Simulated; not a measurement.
# CHFInSi at 3 levels of theory: results, times and hardware

CHFInSi (SMILES F[Si][CH][In]) has 5 atoms, and is taken here as neutral and with spin multiplicity 2. A run at the CCSD(T)/def2-SVP level (77 basis functions) took 19 s, on 1 thread of an Intel Xeon Platinum 8375C (Ice Lake). Every run below took under a minute.

Neighbour distances: In–C 2.21 Å, Si–F 1.63 Å, Si–C 1.72 Å, C–H 1.11 Å. Single points, computed with an electronic-structure code. Settings: unrestricted; core potential. Each run used 1 thread of an Intel Xeon Platinum 8375C (Ice Lake).
- PBE0 (def2-TZVPD, 185 functions; also forces): 19 s; energy −617.95300 hartree, dipole 1.67 D
- MP2 (def2-TZVPP, 168 functions; 11 frozen orbitals): 39 s; energy −616.84138 hartree, correlation energy −0.76433 hartree
- CCSD(T) (def2-SVP, 77 functions; 11 frozen orbitals): 19 s; energy −616.29158 hartree, correlation energy −0.50109 hartree

No ratio to PBE0/def2-TZVPD is drawn for MP2/def2-TZVPP or CCSD(T)/def2-SVP, since the runs differ in settings. ⟨S²⟩ of the unrestricted determinant reaches 0.97, against 0.75 for a pure spin state.

The CCSD(T)/def2-SVP run was launched with `dft run input.yaml --threads 1 --pin off --max-ram 2610MiB --events-out events.jsonl --progress --plain --runs-dir runs`.

Times are wall-clock times, each measured once on a shared host, where other jobs can slow it. The program was a development build of December 2026, and later builds may differ in speed. Unless noted, its times include a search for a lower state from other starts. Results belong to these settings; their convergence is not shown here.
